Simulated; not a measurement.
# What r²SCAN and CCSD(T) cost for C2H9ClOSi3

C2H9ClOSi3 (SMILES [SiH3]C=C[SiH](Cl)O[SiH3]) has 16 atoms, and is taken here as neutral and with spin multiplicity 1. A run at the CCSD(T)/def2-SVP level (159 basis functions) needed 38 s, on 4 threads of an Arm Neoverse V1. Every run below took under a minute.

Neighbour distances include: Si–Cl 2.08 Å, Si–O 1.65 to 1.67 Å, Si–C 1.86 to 1.88 Å, C–C 1.35 Å. Single points, computed with an electronic-structure code. Hardware for each run: 4 threads of an Arm Neoverse V1.
- MP2 (def2-TZVPP, 387 functions; 23 frozen orbitals): 16 s; energy −1483.49586 hartree, correlation energy −1.10956 hartree
- CCSD(T) (def2-SVP, 159 functions; 23 frozen orbitals): 38 s; energy −1482.71002 hartree, correlation energy −0.98166 hartree

No ratio is drawn from the two times, since the runs differ in settings.

Another geometry was used too. Neighbour distances include: Si–Cl 2.01 Å, Si–O 1.61 to 1.62 Å, Si–C 1.88 Å, C–C 1.33 Å. Single point, computed with an electronic-structure code. Settings: def2-SVP (159 functions); no search from other starts. r²SCAN-D4 took 2.8 s on 4 threads of an Arm Neoverse V1. Result: energy −1484.89873 hartree.

The CCSD(T)/def2-SVP run was launched with `dft run input.yaml --threads 4 --pin off --max-ram 7830MiB --events-out events.jsonl --progress --plain --runs-dir runs`.

Times are wall-clock times, each measured once on a shared host, where other jobs can slow it. The times of the program are those of a development build of December 2026. Unless noted, its times include a search for a lower state from other starts. The results hold for the settings shown, and need not be converged.
